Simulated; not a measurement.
# The cost of calculations on Zn5Se2S3

The system is a crystal of composition Zn5Se2S3. A run at the r²SCAN level (10 atoms, 10×10×10 k mesh) took 7.8 min, on 4 threads of an Arm Neoverse V2. Every run below took under ten minutes.

Cell: 10 atoms, space group I-4m2, edges of 14.170 Å, angles of 164.1°, 164.1° and 22.6°, 21.47 Å³ per atom. Single points, computed with an electronic-structure code. Settings: a 10×10×10 k mesh; no spin polarisation. Each one ran with 4 threads of an Arm Neoverse V2.

| Method | Basis | Gap (eV) | Pressure (GPa) | Largest force (eV/Å) | Wall time | Notes |
| --- | --- | --- | --- | --- | --- | --- |
| PBE | PAW, 420 eV | 1.56 | – | – | 43 s | started from an earlier run; also analysis of states |
| PBEsol | PAW, 420 eV | 1.44 | −3.3 | 0.008 | 5.0 min | also forces, stress, bands on a path, DOS, Bader charges, populations and fields on a grid |
| r²SCAN | PAW, 500 eV | 2.11 | −2.2 | 0.021 | 7.8 min | also forces, stress, bands on a path, DOS, Bader charges, populations and fields on a grid |

No ratio to PBE is drawn for r²SCAN, since the runs differ in settings.

The r²SCAN run was launched with `dft run input.yaml --threads 4 --pin off --max-ram 8192MiB --backend cpu --events-out ev --progress --plain --runs-dir out`.

Times are wall-clock times, each measured once on a shared host, where other jobs can slow it. The times of the program are those of a development build of December 2026. Gaps are read on the k mesh, which can miss the band edges. The results hold for the settings shown, and need not be converged.
